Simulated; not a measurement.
# Timings for Pd2TeSe5: PBE and r²SCAN

The system is a crystal of composition Pd2TeSe5. A run at the r²SCAN level (8 atoms, 12×12×4 k mesh) took 97 s, on 1 thread of an Arm Neoverse V2. Every run below took under five minutes.

Cell: 8 atoms, space group P-3m1, edges of 3.861, 3.861 and 14.755 Å, angles of 90°, 90° and 120°, 23.82 Å³ per atom. Single points with forces and stress, computed with an electronic-structure code. Settings: no spin polarisation. Each one ran with 1 thread of an Arm Neoverse V2.

| Method | Basis | k mesh | Gap (eV) | Pressure (GPa) | Largest force (eV/Å) | Wall time |
| --- | --- | --- | --- | --- | --- | --- |
| PBE | PAW, 420 eV | 6×6×2 | none | 0.0 | 0.030 | 10 s |
| r²SCAN | PAW, 500 eV | 12×12×4 | none | −1.5 | 0.149 | 97 s |

No ratio is drawn from the two times, since the runs differ in settings.

The r²SCAN run was launched with `dft run input.yaml --threads 1 --pin off --max-ram 2560MiB --backend cpu --events-out ev --progress --plain --runs-dir out`.

Each time is the wall time of a single run on a host shared with other jobs, which makes it rough. The program was a development build of December 2026, and later builds may differ in speed. The results hold for the settings shown, and need not be converged.
